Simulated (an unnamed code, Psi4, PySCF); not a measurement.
# Timings for SiH2SF: PBE, full CI and more

SiH2SF (SMILES F[SiH2][S]) has 5 atoms, and is taken here as neutral and with spin multiplicity 2. A run at the full CI/STO-3G level (25 basis functions) needed 24 s in the unnamed code, on 1 thread of an Arm Neoverse V2.

Neighbour distances: Si–S 2.10 Å, Si–F 1.60 Å, Si–H 1.48 Å. Single points, run with the unnamed code. Settings: STO-3G (25 functions); unrestricted. Each run used 1 thread of an Arm Neoverse V2.

| Method | Energy (hartree) | Correlation energy (hartree) | Wall time | Notes |
| --- | --- | --- | --- | --- |
| PBE | −779.03446 | – | 4.2 s |  |
| SVWN5 | −776.21761 | – | 2.6 s |  |
| r²SCAN | −779.42482 | – | 13 s |  |
| HF | −777.99005 | – | 0.30 s |  |
| B3LYP | −779.48103 | – | 3.3 s |  |
| HSE06 | −779.14295 | – | 3.9 s |  |
| PBE0 | −779.15956 | – | 2.7 s |  |
| B2PLYP | −779.07411 | – | 3.6 s | 11 frozen orbitals |
| MP2 | −778.04935 | −0.05930 | 0.32 s | 11 frozen orbitals |
| RPA@PBE | −778.12599 | −0.16790 | 6.0 s | 11 frozen orbitals |
| CCSD(T) | −778.07288 | −0.08283 | 0.48 s | 11 frozen orbitals |
| CCSDT | −778.07340 | −0.08335 | 1.3 s | 11 frozen orbitals |
| CCSDT(Q) | −778.07347 | −0.08342 | 1.8 s | 11 frozen orbitals |
| CCSDTQ | −778.07345 | −0.08340 | 1.7 min | 11 frozen orbitals |
| full CI | −778.07344 | – | 24 s | 11 frozen orbitals |

No ratio to PBE is drawn for the higher levels, because of different settings or searches for a lower state. CCSDTQ lies 0.57 millihartree below CCSD(T).

The geometry is the same as above. Single points, run with PySCF 2.14.0. Settings: STO-3G (25 functions); unrestricted.

| Method | Energy (hartree) | Correlation energy (hartree) | Dipole (D) | Hardware | Notes |
| --- | --- | --- | --- | --- | --- |
| PBE | −779.03446 | – | 0.59 | 1 thread, Arm Neoverse V1 |  |
| r²SCAN | −779.42483 | – | 0.65 | 1 thread, Arm Neoverse V1 |  |
| HF | −777.99005 | – | 0.94 | 1 thread, Arm Neoverse V2 |  |
| B3LYP | −779.48103 | – | 0.62 | 1 thread, Arm Neoverse V1 |  |
| B2PLYP | −779.07411 | – | – | 1 thread, Arm Neoverse V1 | 11 frozen orbitals |
| MP2 | −778.04935 | −0.05930 | – | 1 thread, Arm Neoverse V1 | 11 frozen orbitals |
| CISD | −778.06814 | −0.07809 | – | 1 thread, Arm Neoverse V1 | 11 frozen orbitals |
| CCSD(T) | −778.07288 | −0.08283 | – | 1 thread, Arm Neoverse V1 | 11 frozen orbitals |
| CCSDT | −778.07340 | −0.08335 | – | 1 thread, Arm Neoverse V1 | 11 frozen orbitals |

CCSDT lies 0.52 millihartree below CCSD(T).

The geometry is the same as above. Single points, computed with Psi4 1.11.

| Method | Basis | Energy (hartree) | Correlation energy (hartree) | Dipole (D) | Hardware | Notes |
| --- | --- | --- | --- | --- | --- | --- |
| SOGGA11 | jun-cc-pVTZ (153 functions) | −788.79610 | – | 1.31 | 1 thread, AMD EPYC 7R43 (Zen 3) | unrestricted; density fitting; also forces |
| B3LYP | 6-31G* (54 functions) | −788.76037 | – | 1.31 | 1 thread, AMD EPYC 7R43 (Zen 3) | unrestricted; also forces |
| B2PLYP-VV10 | 6-311G (61 functions) | −788.20596 | – | – | 1 thread, Intel Xeon Platinum 8581C (Emerald Rapids) | 11 frozen orbitals; unrestricted; Cholesky decomposition; density fitting for correlation |
| MP2 | DZVP (54 functions) | −788.92071 | −0.34887 | – | 1 thread, Intel Xeon Platinum 8581C (Emerald Rapids) | 11 frozen orbitals; restricted open-shell; DKH2; density fitting; density fitting for correlation |

No ratio to SOGGA11/jun-cc-pVTZ is drawn for B3LYP/6-31G*, B2PLYP-VV10/6-311G or MP2/DZVP, since the runs differ in hardware or settings.

The full CI/STO-3G run was launched with `dft run job.yaml --threads 1 --pin off --max-ram 2610MiB --events-out events.jsonl --progress --plain --runs-dir runs`.

Times are wall-clock times, each measured once on a shared host, where other jobs can slow it. The times of the unnamed code are those of a development build of December 2026. Unless noted, its times include a search for a lower state from other starts. The results hold for the settings shown, and need not be converged.
